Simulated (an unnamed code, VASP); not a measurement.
# How long does HSE06 take for SnO?

The system is a crystal of composition SnO. A run at the HSE06 level (2 atoms, 4×4×4 k mesh) finished in 5.3 min in VASP, with 1 MPI rank on an Intel Xeon Platinum 8559C (Emerald Rapids).

Cell: 2 atoms, space group F-43m, edges of 3.830 Å, angles of 60°, 19.86 Å³ per atom. Single points, computed with VASP 6.6.1. Settings: plane waves to 520 eV with PAW (O, Sn_d); no spin polarisation.

| Method | k mesh | Gap (eV) | Pressure (GPa) | Wall time | Hardware | Notes |
| --- | --- | --- | --- | --- | --- | --- |
| LDA | 8×8×8 | none | −3.1 | 18 s | 1 MPI rank, Intel Xeon Platinum 8559C (Emerald Rapids) |  |
| PBE | 8×8×8 | none | 2.4 | 13 s | 1 MPI rank, Intel Xeon Platinum 8559C (Emerald Rapids) |  |
| r²SCAN | 8×8×8 | none | 0.3 | 51 s | 1 MPI rank, Intel Xeon Platinum 8559C (Emerald Rapids) |  |
| HF | 4×4×4 | none | 2.6 | 30 min | 1 MPI rank, Intel Xeon Platinum 8259CL (Cascade Lake) | also fields on a grid |
| HSE06 | 4×4×4 | none | −0.7 | 5.3 min | 1 MPI rank, Intel Xeon Platinum 8559C (Emerald Rapids) |  |
| PBE0 | 6×6×6 | none | 0.4 | 40 min | 1 MPI rank, AMD EPYC (Zen 5) |  |

With matching settings and hardware, r²SCAN took about 3.9 times as long as PBE. No ratio to PBE is drawn for HSE06 or PBE0, since the runs differ in hardware or settings. The times of r²SCAN, HF, HSE06 and PBE0 include a first step with PBE, which took 10 s, 13 s, 6.5 s and 7.0 s.

Starting cell: 2 atoms, space group F-43m, edges of 3.873 Å, angles of 60°, 20.54 Å³ per atom. Relaxations of cell and atoms, computed with the unnamed code. Settings: an 8×8×8 k mesh; no spin polarisation. Each one ran with 2 threads of an Arm Neoverse N1.

| Method | Basis | Relaxed volume (Å³/atom) | Gap (eV) | Notes |
| --- | --- | --- | --- | --- |
| LDA | PAW, 420 eV | 18.79 | none |  |
| r²SCAN | PAW, 500 eV | 19.86 | none | also fields on a grid |

Starting cell: 2 atoms, space group F-43m, edges of 3.830 Å, angles of 60°, 19.86 Å³ per atom. Relaxation of cell and atoms, run with VASP 6.6.1. Settings: plane waves to 600 eV with PAW (O, Sn_d); a 6×6×6 k mesh; no spin polarisation. HSE06 took 27 min with 4 MPI ranks on an Intel Xeon Platinum 8488C (Sapphire Rapids). Result: relaxed volume 19.96 Å³/atom, no gap.

The time of HSE06 includes a first relaxation with PBE, which took 11 s.

Each step of the HSE06 (single point) run was launched with `mpirun -np 1 vasp_std > vasp.out`.

Times are wall-clock times, each measured once on a host shared with other jobs, which makes it rough. The unnamed code was a development build of December 2026. The 4×4×4 mesh is coarse, and a denser one would cost more. The results hold for the settings shown, and need not be converged.
